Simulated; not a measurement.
# Timings for W4S8: LDA, r²SCAN and more

The system is a slab of composition W4S8. A relaxation of the atoms and part of the cell at the r²SCAN-D3(BJ) level (12 atoms, 12×12×1 k mesh) finished in 82 s, on 8 threads of an Intel Xeon 6975P-C (Granite Rapids). Every run below took under five minutes.

Starting cell: 12 atoms, edges of 3.156, 3.156 and 62.764 Å, angles of 90°, 90° and 120°. Relaxations of the atoms and part of the cell, computed with an electronic-structure code. Settings: a 12×12×1 k mesh; no spin polarisation. Each run used 8 threads of an Intel Xeon 6975P-C (Granite Rapids).
- LDA (plane waves to 420 eV with PAW (an earlier set)): 49 s; gap 1.00 eV
- PBEsol (plane waves to 420 eV with PAW (an earlier set)): 38 s; gap 1.24 eV
- r²SCAN-D3(BJ) (plane waves to 500 eV with PAW (an earlier set)): 82 s; gap 1.28 eV

No ratio to LDA is drawn for r²SCAN-D3(BJ), since the runs differ in settings.

The r²SCAN-D3(BJ) run was launched with `dft run input.yaml --threads 8 --pin off --max-ram 30720MiB --backend cpu --events-out ev --progress --plain --runs-dir out`.

Each time is the wall time of a single run on a host shared with other jobs, which makes it rough. The program was a development build of December 2026, and later builds may differ in speed. Gaps lie between the cell's highest filled and lowest empty level on the k mesh. Results belong to these settings; their convergence is not shown here.
